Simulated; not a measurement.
InF3: results and run times by method

InF3 has 4 atoms, and is taken here with a charge of +1 and with spin multiplicity 2. A run at the CCSD(T)/def2-SVPD level (101 basis functions) needed 6.9 min, on 1 thread of an Arm Neoverse V1. Every run below took under ten minutes.

Neighbour distances: In–F 1.92 Å. Single points, run with an electronic-structure code. Settings: def2-SVPD (101 functions); unrestricted; core potential. Each run used 1 thread of an Arm Neoverse V1.

Method     Energy (hartree)  Correlation energy (hartree)  Wall time  Notes
PBE        −488.76728        –                             77 s
revPBE     −488.99653        –                             71 s
r²SCAN     −488.97635        –                             3.3 min
HF         −486.89443        –                             35 s
B3LYP      −489.07792        –                             67 s
CAM-B3LYP  −488.90945        –                             1.7 min
PBE0       −488.72585        –                             69 s
MP2        −487.52140        −0.62698                      35 s       7 frozen orbitals
CCSD(T)    −487.55274        −0.65832                      6.9 min    7 frozen orbitals

No ratio to PBE is drawn for the higher levels, because of different settings or searches for a lower state. MP2 gives 95 % of the correlation energy of CCSD(T).

The CCSD(T) run was launched with:
    dft run job.yaml --threads 1 --pin off --max-ram 2610MiB --events-out events.jsonl --progress --plain --runs-dir runs

Each time is the wall time of a single run on a host shared with other jobs, which makes it rough. The times of the program are those of a development build of December 2026. Unless noted, its times include a search for a lower state from other starts. Results belong to these settings; their convergence is not shown here.
